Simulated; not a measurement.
# Timings for TiTl: PBE and r²SCAN

The system is a crystal of composition TiTl. A relaxation of cell and atoms at the r²SCAN level (2 atoms, 14×14×10 k mesh) took 69 s, on 1 thread of a virtual AMD Turin (Zen 5).

Starting cell: 2 atoms, space group P4/mmm, edges of 2.972, 2.972 and 4.300 Å, angles of 90°, 18.99 Å³ per atom. Relaxation of cell and atoms, run with an electronic-structure code. Settings: plane waves to 500 eV with PAW; a 14×14×10 k mesh; no spin polarisation. r²SCAN took 69 s on 1 thread of a virtual AMD Turin (Zen 5). Result: relaxed volume 19.66 Å³/atom, no gap.

Starting cell: 2 atoms, space group P4/mmm, edges of 3.087, 3.087 and 4.233 Å, angles of 90°, 20.17 Å³ per atom. Relaxation of cell and atoms, computed with an electronic-structure code. Further output: populations and fields on a grid. Settings: plane waves to 420 eV with PAW; an 18×18×14 k mesh; spin-polarised. PBE took 2.4 min on 1 thread of an Intel Xeon Platinum 8375C (Ice Lake). Result: relaxed volume 20.13 Å³/atom, no gap.

The r²SCAN run was launched with `dft run input.yaml --threads 1 --pin off --max-ram 2560MiB --backend cpu --events-out ev --progress --plain --runs-dir out`.

Each time is the wall time of a single run on a host shared with other jobs, which makes it rough. The program was a development build of December 2026, and later builds may differ in speed. With spin, its times can include a search for a lower state. Some runs may not have reached the lowest state. The results hold for the settings shown, and need not be converged.
